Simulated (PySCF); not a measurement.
# The cost of calculations on C12H16O7

C12H16O7 (SMILES OCC1OC(Oc2ccc(O)cc2)C(O)C(O)C1O) has 35 atoms, and is taken here as neutral and with spin multiplicity 1. An NMR calculation at the B3LYP/pcSseg-1 level (403 basis functions) took 10 min in PySCF, on 1 thread of an Intel Xeon Platinum 8259CL (Cascade Lake).

Neighbour distances: C–O 1.36 to 1.41 Å, C–C 1.38 to 1.54 Å, O–H 0.96 to 0.97 Å, C–H 1.08 to 1.11 Å. NMR calculations, run with PySCF 2.14.0 (with in-house routines). Settings: pcSseg-1 (403 functions); density fitting. Each one ran with 1 thread of an Intel Xeon Platinum 8259CL (Cascade Lake).
- PBE: 17 min; mean C shielding 74.1 ppm, mean H shielding 27.28 ppm, HOMO–LUMO gap 3.91 eV
- B3LYP: 10 min; mean C shielding 72.4 ppm, mean H shielding 27.47 ppm, HOMO–LUMO gap 5.46 eV
- PBE0 (also fields on a grid): 12 min; mean C shielding 79.1 ppm, mean H shielding 27.33 ppm, HOMO–LUMO gap 5.85 eV

No ratio to PBE is drawn for B3LYP or PBE0, because of different settings or possibly different loads on the hosts. A busy host probably lengthened the runs of PBE, B3LYP and PBE0.

Each time is the wall time of a single run on a shared host, where other jobs can slow it. The results hold for the settings shown, and need not be converged.
